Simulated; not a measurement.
# How long does CCSD(T) take for CH2AlSi?

CH2AlSi has 5 atoms, and is taken here as neutral and with spin multiplicity 2. A run at the CCSD(T)/def2-TZVPP level (143 basis functions) took 26 s, on 2 threads of an Arm Neoverse V1. Every run below took under a minute.

Neighbour distances include: Al–Si 2.38 Å, Si–C 1.74 Å, Al–C 1.89 Å, Al–H 1.58 Å. Single points, run with an electronic-structure code. Settings: def2-TZVPP (143 functions); unrestricted. Hardware for each run: 2 threads of an Arm Neoverse V1.

| Method | Energy (hartree) | Correlation energy (hartree) | Wall time | Notes |
| --- | --- | --- | --- | --- |
| PBE-D4 | −570.83320 | – | 2.3 s |  |
| r²SCAN-D4 | −571.08680 | – | 6.5 s |  |
| B3LYP-D4 | −571.21128 | – | 3.0 s |  |
| PBE0-D4 | −570.88067 | – | 3.1 s |  |
| ωB97M-V | −571.10627 | – | 11 s |  |
| CCSD(T) | −570.18706 | −0.37265 | 26 s | 11 frozen orbitals |

No ratio to PBE-D4 is drawn for the higher levels, because of different settings or searches for a lower state.

The CCSD(T) run was launched with `dft run in.yaml --threads 2 --pin off --events-out ev --progress --plain --max-ram 4352MiB`.

Times are wall-clock times, each measured once on a host shared with other jobs, which makes it rough. The times of the program are those of a development build of December 2026. Unless noted, its times include a search for a lower state from other starts. Results belong to these settings; their convergence is not shown here.
